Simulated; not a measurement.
# The cost of calculations on C2HAgClF2

C2HAgClF2 has 7 atoms, and is taken here with a charge of +1 and with spin multiplicity 1. A run at the PBE0-D4/def2-SVP level (110 basis functions) finished in 7.6 s, on 1 thread of an Arm Neoverse V2. Every run below took under ten seconds.

Neighbour distances: C–Cl 1.71 Å, C–F 1.32 Å, C–C 1.33 Å, C–H 1.09 Å. No bond of normal length joins C2HClF2 and Ag, which come within 2.65 Å. Single point with forces, computed with an electronic-structure code. Settings: def2-SVP (110 functions); core potential. PBE0-D4 took 7.6 s on 1 thread of an Arm Neoverse V2. Result: energy −882.52920 hartree.

Another geometry was used too. Neighbour distances: C–Cl 1.72 Å, C–F 1.33 to 1.34 Å, C–C 1.35 Å, C–H 1.10 Å. No bond of normal length joins C2HClF2 and Ag, which come within 3.57 Å. Single point with forces, run with an electronic-structure code. Settings: def2-SVP (110 functions); core potential. PBE-D4 took 9.8 s on 1 thread of an Arm Neoverse V1. Result: energy −882.50806 hartree.

The PBE0-D4 run was launched with `dft run input.yaml --threads 1 --pin off --max-ram 2560MiB --backend cpu --events-out ev --progress --plain --runs-dir out`.

Times are wall-clock times, each measured once on a shared host, where other jobs can slow it. The times of the program are those of a development build of December 2026. Unless noted, its times include a search for a lower state from other starts. The results hold for the settings shown, and need not be converged.
